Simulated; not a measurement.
# What LDA and CCSD(T) cost for VN2H4OCl

VN2H4OCl (SMILES [NH]=[V]([NH2])([OH])[Cl]) has 9 atoms, and is taken here as neutral and with spin multiplicity 1. A run at the CCSD(T)/def2-TZVPP level (255 basis functions) finished in 5.5 min, on 4 threads of an AMD EPYC 7R43 (Zen 3). Every run below took under ten minutes.

Neighbour distances include: V–Cl 2.18 Å, V–O 1.76 Å, V–N 1.60 to 1.81 Å, O–H 0.96 Å. Single points, run with an electronic-structure code. Each run used 4 threads of an AMD EPYC 7R43 (Zen 3).

| Method | Basis | Energy (hartree) | Correlation energy (hartree) | HOMO–LUMO gap (eV) | Dipole (D) | Wall time | Notes |
| --- | --- | --- | --- | --- | --- | --- | --- |
| LDA | def2-TZVPP (255 functions) | −1586.56628 | – | 3.41 | – | 2.4 s |  |
| revPBE-D4 | def2-TZVPP (255 functions) | −1591.39188 | – | 3.46 | – | 3.4 s |  |
| B97M-V | def2-TZVPP (255 functions) | −1591.19228 | – | 3.79 | – | 12 s |  |
| r²SCAN-D4 | def2-TZVPP (255 functions) | −1591.45138 | – | 3.75 | 3.38 | 7.0 s | also forces |
| HSE06-D4 | def2-TZVPP (255 functions) | −1590.97853 | – | 4.89 | – | 5.5 s |  |
| LC-ωPBE | def2-TZVPP (255 functions) | −1591.12895 | – | 10.62 | – | 4.2 s |  |
| PBE0-D4 | def2-TZVPP (255 functions) | −1591.00310 | – | 5.67 | – | 5.5 s |  |
| PBE-QIDH | def2-TZVPP (255 functions) | −1590.78794 | – | – | – | 10 s | 13 frozen orbitals |
| MP2 | def2-QZVPP (454 functions) | −1590.23797 | −1.64235 | – | – | 42 s | 13 frozen orbitals |
| RPA@PBE | def2-TZVPP (255 functions) | −1590.65931 | −2.21234 | – | – | 11 s | 13 frozen orbitals |
| CCSD(T) | def2-TZVPP (255 functions) | −1590.11176 | −1.55463 | – | – | 5.5 min | 13 frozen orbitals |

With matching settings and hardware, PBE-QIDH/def2-TZVPP took about 4.2 times as long as LDA/def2-TZVPP, RPA@PBE/def2-TZVPP about 4.4 times and CCSD(T)/def2-TZVPP about 140 times. No ratio to LDA/def2-TZVPP is drawn for r²SCAN-D4/def2-TZVPP or MP2/def2-QZVPP, since the runs differ in settings.

The CCSD(T)/def2-TZVPP run was launched with `dft run in.yaml --threads 4 --pin off --events-out ev --progress --plain --max-ram 10444MiB`.

Each time is the wall time of a single run on a host shared with other jobs, which makes it rough. The times of the program are those of a development build of December 2026. Unless noted, its times include a search for a lower state from other starts. The results hold for the settings shown, and need not be converged.
